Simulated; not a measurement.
# Timings for C3H8BGa: LDA, CCSD(T) and more

C3H8BGa (SMILES B[C](=C)[GaH][CH3]) has 13 atoms, and is taken here as neutral and with spin multiplicity 1. A run at the CCSD(T)/def2-TZVPP level (284 basis functions) needed 4.1 min, on 4 threads of an AMD EPYC 7B13 (Zen 3). Every run below took under five minutes.

Neighbour distances include: Ga–C 1.96 to 2.04 Å, C–C 1.33 Å, B–C 1.48 Å, Ga–H 1.57 Å. Single points, run with an electronic-structure code. Hardware for each run: 4 threads of an AMD EPYC 7B13 (Zen 3).

| Method | Basis | Energy (hartree) | Correlation energy (hartree) | HOMO–LUMO gap (eV) | Dipole (D) | Wall time | Notes |
| --- | --- | --- | --- | --- | --- | --- | --- |
| LDA | def2-TZVPP (284 functions) | −2064.37793 | – | 3.80 | – | 1.5 s |  |
| revPBE-D4 | def2-TZVPP (284 functions) | −2068.68083 | – | 3.99 | – | 2.1 s |  |
| B97M-V | def2-TZVPP (284 functions) | −2068.48320 | – | 4.28 | – | 9.0 s |  |
| r²SCAN-D4 | def2-TZVPP (284 functions) | −2068.73269 | – | 4.34 | 1.06 | 4.8 s | also forces |
| HSE06-D4 | def2-TZVPP (284 functions) | −2068.39017 | – | 5.12 | – | 3.8 s |  |
| LC-ωPBE | def2-TZVPP (284 functions) | −2068.47754 | – | 10.56 | – | 3.0 s |  |
| PBE0-D4 | def2-TZVPP (284 functions) | −2068.40075 | – | 5.88 | – | 3.5 s |  |
| PBE-QIDH | def2-TZVPP (284 functions) | −2068.03195 | – | – | – | 7.0 s | 13 frozen orbitals |
| MP2 | def2-QZVPP (557 functions) | −2067.36247 | −1.12487 | – | – | 33 s | 13 frozen orbitals |
| RPA@PBE | def2-TZVPP (284 functions) | −2067.53017 | −1.40812 | – | – | 6.0 s | 13 frozen orbitals |
| CCSD(T) | def2-TZVPP (284 functions) | −2067.11082 | −0.91992 | – | – | 4.1 min | 13 frozen orbitals |

At the same numerical settings on the same kind of machine, PBE-QIDH/def2-TZVPP took about 4.6 times as long as LDA/def2-TZVPP, RPA@PBE/def2-TZVPP about 4.0 times and CCSD(T)/def2-TZVPP about 160 times. No ratio to LDA/def2-TZVPP is drawn for r²SCAN-D4/def2-TZVPP or MP2/def2-QZVPP, since the runs differ in settings.

The CCSD(T)/def2-TZVPP run was launched with `dft run in.yaml --threads 4 --pin off --events-out ev --progress --plain --max-ram 10444MiB`.

Each time is the wall time of a single run on a shared host, where other jobs can slow it. The times of the program are those of a development build of December 2026. Unless noted, its times include a search for a lower state from other starts. The results hold for the settings shown, and need not be converged.
